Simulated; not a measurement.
# What BLYP and CCSD(T) cost for C2H6GaGeN

C2H6GaGeN (SMILES [CH3][Ga]1[GeH2][C]1=N) has 11 atoms, and is taken here as neutral and with spin multiplicity 1. A run at the CCSD(T)/def2-SVP level (136 basis functions) needed 27 s, on 4 threads of an Arm Neoverse V2.

Neighbour distances include: Ga–Ge 2.64 Å, Ge–C 2.08 Å, Ga–C 1.95 Å, C–N 1.25 Å. Single points, run with an electronic-structure code. Hardware for each run: 4 threads of an Arm Neoverse V2.

| Method | Basis | Energy (hartree) | Correlation energy (hartree) | HOMO–LUMO gap (eV) | Dipole (D) | Wall time | Notes |
| --- | --- | --- | --- | --- | --- | --- | --- |
| BLYP-D4 | def2-TZVPP (273 functions) | −4136.51485 | – | 2.17 | – | 3.9 s |  |
| revPBE-D4 | def2-TZVPP (273 functions) | −4136.11340 | – | 2.21 | – | 3.6 s |  |
| B97M-V | def2-TZVPP (273 functions) | −4135.65493 | – | 2.57 | – | 17 s |  |
| r²SCAN-D4 | def2-TZVPP (273 functions) | −4136.32251 | – | 2.48 | 1.93 | 9.0 s | also forces |
| HSE06-D4 | def2-TZVPP (273 functions) | −4135.74084 | – | 3.14 | – | 7.0 s |  |
| PBE0-D4 | def2-TZVPP (273 functions) | −4135.74850 | – | 3.89 | – | 6.5 s |  |
| r²SCAN0-D4 | def2-TZVPP (273 functions) | −4136.25411 | – | 4.09 | – | 11 s |  |
| PBE-QIDH | def2-TZVPP (273 functions) | −4135.04606 | – | – | – | 12 s | 21 frozen orbitals |
| MP2 | def2-TZVPP (273 functions) | −4133.27481 | −1.02146 | – | – | 9.5 s | 21 frozen orbitals |
| RPA@PBE | def2-TZVPP (273 functions) | −4133.78635 | −1.62470 | – | – | 13 s | 21 frozen orbitals |
| CCSD(T) | def2-SVP (136 functions) | −4132.52597 | −0.94215 | – | – | 27 s | 21 frozen orbitals |

At the same numerical settings on the same kind of machine, PBE-QIDH/def2-TZVPP took about 3.1 times as long as BLYP-D4/def2-TZVPP, MP2/def2-TZVPP about 2.5 times and RPA@PBE/def2-TZVPP about 3.2 times. No ratio to BLYP-D4/def2-TZVPP is drawn for r²SCAN-D4/def2-TZVPP or CCSD(T)/def2-SVP, since the runs differ in settings.

The CCSD(T)/def2-SVP run was launched with `dft run in.yaml --threads 4 --pin off --events-out ev --progress --plain --max-ram 10444MiB`.

Each time is the wall time of a single run on a shared host, where other jobs can slow it. The program was a development build of December 2026, and later builds may differ in speed. Unless noted, its times include a search for a lower state from other starts. Results belong to these settings; their convergence is not shown here.
